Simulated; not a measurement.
# What PBE and CCSD(T) cost for GaHOClF

GaHOClF has 5 atoms, and is taken here with a charge of +1 and with spin multiplicity 2. A run at the CCSD(T)/def2-SVP level (83 basis functions) took 31 s, on 1 thread of an Intel Xeon Platinum 8375C (Ice Lake). Every run below took under a minute.

Neighbour distances: Ga–Cl 2.05 Å, Ga–F 1.70 Å, Ga–O 2.04 Å, O–H 0.99 Å. Single points, run with an electronic-structure code. Settings: def2-SVP (83 functions); unrestricted. Each run used 1 thread of an Intel Xeon Platinum 8375C (Ice Lake).

| Method | Energy (hartree) | Correlation energy (hartree) | Wall time | Notes |
| --- | --- | --- | --- | --- |
| PBE | −2559.24993 | – | 7.5 s |  |
| SVWN5 | −2554.22334 | – | 3.6 s |  |
| r²SCAN | −2559.78812 | – | 11 s |  |
| HF | −2556.86591 | – | 13 s |  |
| B3LYP | −2559.95716 | – | 7.5 s |  |
| PBE0-D4 | −2559.32410 | – | 6.3 s |  |
| ωB97M-V | −2559.72969 | – | 29 s |  |
| B2PLYP | −2559.25317 | – | 8.7 s | 16 frozen orbitals |
| MP2 | −2557.52791 | −0.66200 | 13 s | 16 frozen orbitals |
| RPA@PBE | −2557.81015 | −1.04682 | 9.6 s | 16 frozen orbitals |
| CCSD(T) | −2557.55840 | −0.69249 | 31 s | 16 frozen orbitals |

No ratio to PBE is drawn for the higher levels, because of different settings or searches for a lower state. MP2 gives 96 % of the correlation energy of CCSD(T).

The CCSD(T) run was launched with `dft run run.yaml --threads 1 --pin off --max-ram 3480MiB --events-out events.jsonl --progress --plain --runs-dir runs`.

Times are wall-clock times, each measured once on a host shared with other jobs, which makes it rough. The program was a development build of December 2026, and later builds may differ in speed. Unless noted, its times include a search for a lower state from other starts. The results hold for the settings shown, and need not be converged.
